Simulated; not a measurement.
# C3H10Si4 at 4 levels of theory: results, times and hardware

C3H10Si4 (SMILES C#C[Si]1(C)[SiH2][SiH2][SiH2]1) has 17 atoms, and is taken here as neutral and with spin multiplicity 1. A run at the CCSD(T)/def2-SVP level (164 basis functions) finished in 50 s, on 2 threads of an Intel Xeon at 2.7 GHz.

Neighbour distances include: Si–Si 2.37 Å, Si–C 1.84 to 1.89 Å, C–C 1.23 Å, Si–H 1.51 Å. Single points, computed with an electronic-structure code. Hardware for each run: 2 threads of an Intel Xeon at 2.7 GHz.

| Method | Basis | Energy (hartree) | Correlation energy (hartree) | HOMO–LUMO gap (eV) | Dipole (D) | Wall time | Notes |
| --- | --- | --- | --- | --- | --- | --- | --- |
| PBE0 | def2-SVPD (236 functions) | −1277.18151 | – | 5.93 | 0.94 | 17 s | also forces |
| MP2 | def2-TZVPP (401 functions) | −1276.14843 | −0.96620 | – | – | 33 s | 23 frozen orbitals |
| CCSD(T) | def2-SVP (164 functions) | −1275.55484 | −0.90939 | – | – | 50 s | 23 frozen orbitals |

No ratio to PBE0/def2-SVPD is drawn for MP2/def2-TZVPP or CCSD(T)/def2-SVP, since the runs differ in settings.

Another geometry was used too. Neighbour distances include: Si–Si 2.35 to 2.38 Å, Si–C 1.86 to 1.91 Å, C–C 1.20 Å, Si–H 1.47 Å. Single point, run with an electronic-structure code. Settings: def2-SVP (164 functions); no search from other starts. r²SCAN-D4 took 4.2 s on 2 threads of an Intel Xeon at 2.7 GHz. Result: energy −1277.61763 hartree.

The CCSD(T)/def2-SVP run was launched with `dft run input.yaml --threads 2 --pin off --max-ram 5220MiB --events-out events.jsonl --progress --plain --runs-dir runs`.

Each time is the wall time of a single run on a host shared with other jobs, which makes it rough. The times of the program are those of a development build of December 2026. Unless noted, its times include a search for a lower state from other starts. The results hold for the settings shown, and need not be converged.
